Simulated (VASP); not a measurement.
# Ta2SiO3: results and run times by method

The system is a periodic cell of composition Ta2SiO3. A run at the r²SCAN level (12 atoms, 6×6×6 k mesh) needed 14 min in VASP, with 4 MPI ranks on an AMD EPYC 9R45 (Zen 5).

Cell: 12 atoms, space group P-1, edges of 5.030, 5.045 and 6.736 Å, angles of 93.4°, 91.5° and 91.5°, 14.21 Å³ per atom. Single points with forces and stress, run with VASP 6.6.1. Settings: plane waves to 520 eV with PAW (O, Si, Ta_pv); a 6×6×6 k mesh; no spin polarisation. Each run used 4 MPI ranks on an AMD EPYC 9R45 (Zen 5).

| Method | Gap (eV) | Pressure (GPa) | Largest force (eV/Å) | Wall time | Notes |
| --- | --- | --- | --- | --- | --- |
| PBE | none | 0.1 | 0.010 | 4.5 min | also bands on a path |
| PBEsol | none | −5.4 | 0.322 | 2.9 min |  |
| r²SCAN | none | −3.8 | 0.252 | 14 min |  |

No ratio to PBE is drawn for r²SCAN, since the runs differ in settings.

The r²SCAN run was launched with `mpirun -np 4 vasp_std > vasp.out`.

Times are wall-clock times, each measured once on a host shared with other jobs, which makes it rough. The results hold for the settings shown, and need not be converged.
